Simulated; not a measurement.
# Timings for NaSiH3Se: PBE, CCSD(T) and more

NaSiH3Se has 6 atoms, and is taken here as neutral and with spin multiplicity 1. A run at the CCSD(T)/def2-TZVPP level (164 basis functions) finished in 57 s, on 2 threads of an Arm Neoverse V1. Every run below took under a minute.

Neighbour distances include: Si–Se 2.22 Å, Na–Se 2.63 Å, Na–Si 3.03 Å, Si–H 1.49 to 1.53 Å. Single points, run with an electronic-structure code. Settings: def2-TZVPP (164 functions). Each one ran with 2 threads of an Arm Neoverse V1.

| Method | Energy (hartree) | Correlation energy (hartree) | HOMO–LUMO gap (eV) | Wall time | Notes |
| --- | --- | --- | --- | --- | --- |
| PBE-D4 | −2854.59082 | – | – | 2.4 s |  |
| r²SCAN-D4 | −2855.15593 | – | – | 5.5 s |  |
| B3LYP-D4 | −2855.30248 | – | – | 3.2 s |  |
| PBE0-D4 | −2854.71594 | – | 3.90 | 3.5 s |  |
| ωB97M-V | −2855.04170 | – | – | 14 s |  |
| CCSD(T) | −2853.08605 | −0.62346 | – | 57 s | 15 frozen orbitals |

On like hardware and at like settings, r²SCAN-D4 took about 2.3 times as long as PBE-D4, ωB97M-V about 5.8 times and CCSD(T) about 23 times.

The CCSD(T) run was launched with `dft run in.yaml --threads 2 --pin off --events-out ev --progress --plain --max-ram 4352MiB`.

Times are wall-clock times, each measured once on a host shared with other jobs, which makes it rough. The times of the program are those of a development build of December 2026. Unless noted, its times include a search for a lower state from other starts. The results hold for the settings shown, and need not be converged.
